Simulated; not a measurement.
# What r²SCAN and CCSD(T) cost for C5H6N2Si

C5H6N2Si (SMILES C#Cc1n[nH]cc1[SiH3]) has 14 atoms, and is taken here as neutral and with spin multiplicity 1. A run at the CCSD(T)/def2-SVP level (146 basis functions) took 91 s, on 2 threads of an Intel Xeon at 2.5 GHz (Skylake/Cascade Lake). Every run below took under five minutes.

Neighbour distances include: Si–C 1.87 Å, N–N 1.34 Å, C–N 1.35 to 1.36 Å, C–C 1.23 to 1.44 Å. Single points, computed with an electronic-structure code. Each run used 2 threads of an Intel Xeon at 2.5 GHz (Skylake/Cascade Lake).

| Method | Basis | Energy (hartree) | Correlation energy (hartree) | Wall time | Notes |
| --- | --- | --- | --- | --- | --- |
| MP2 | def2-TZVPP (343 functions) | −591.98941 | −1.30454 | 47 s | 12 frozen orbitals |
| CCSD(T) | def2-SVP (146 functions) | −591.40940 | −1.16368 | 91 s | 12 frozen orbitals |

No ratio is drawn from the two times, since the runs differ in settings.

Another geometry was used too. Neighbour distances include: Si–C 1.87 Å, N–N 1.33 Å, C–N 1.32 to 1.35 Å, C–C 1.20 to 1.42 Å. Single point, computed with an electronic-structure code. Settings: def2-SVP (146 functions); no search from other starts. r²SCAN-D4 took 5.4 s on 2 threads of an Intel Xeon at 2.5 GHz (Skylake/Cascade Lake). Result: energy −592.53171 hartree, HOMO–LUMO gap 4.99 eV.

The CCSD(T)/def2-SVP run was launched with `dft run input.yaml --threads 2 --pin off --max-ram 5220MiB --events-out events.jsonl --progress --plain --runs-dir runs`.

Each time is the wall time of a single run on a host shared with other jobs, which makes it rough. The program was a development build of December 2026, and later builds may differ in speed. Unless noted, its times include a search for a lower state from other starts. Results belong to these settings; their convergence is not shown here.
